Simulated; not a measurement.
# Timings for Al4SnH3: PBE and r²SCAN

The system is a crystal of composition Al4SnH3. A run at the r²SCAN level (16 atoms, 6×6×2 k mesh) finished in 22 s, on 1 thread of an Intel Xeon Platinum 8375C (Ice Lake). Every run below took under a minute.

Cell: 16 atoms, space group P-31m, edges of 4.796, 4.796 and 14.401 Å, angles of 90°, 90° and 120°, 17.93 Å³ per atom. Single points with forces and stress, computed with an electronic-structure code. Settings: a 6×6×2 k mesh; no spin polarisation. Hardware for each run: 1 thread of an Intel Xeon Platinum 8375C (Ice Lake).

| Method | Basis | Gap (eV) | Pressure (GPa) | Largest force (eV/Å) | Wall time |
| --- | --- | --- | --- | --- | --- |
| PBE | PAW, 420 eV | none | 0.0 | 0.024 | 9.6 s |
| r²SCAN | PAW, 500 eV | none | −1.6 | 0.118 | 22 s |

No ratio is drawn from the two times, since the runs differ in settings.

The r²SCAN run was launched with `dft run input.yaml --threads 1 --pin off --max-ram 2560MiB --backend cpu --events-out ev --progress --plain --runs-dir out`.

Times are wall-clock times, each measured once on a host shared with other jobs, which makes it rough. The times of the program are those of a development build of December 2026. Results belong to these settings; their convergence is not shown here.
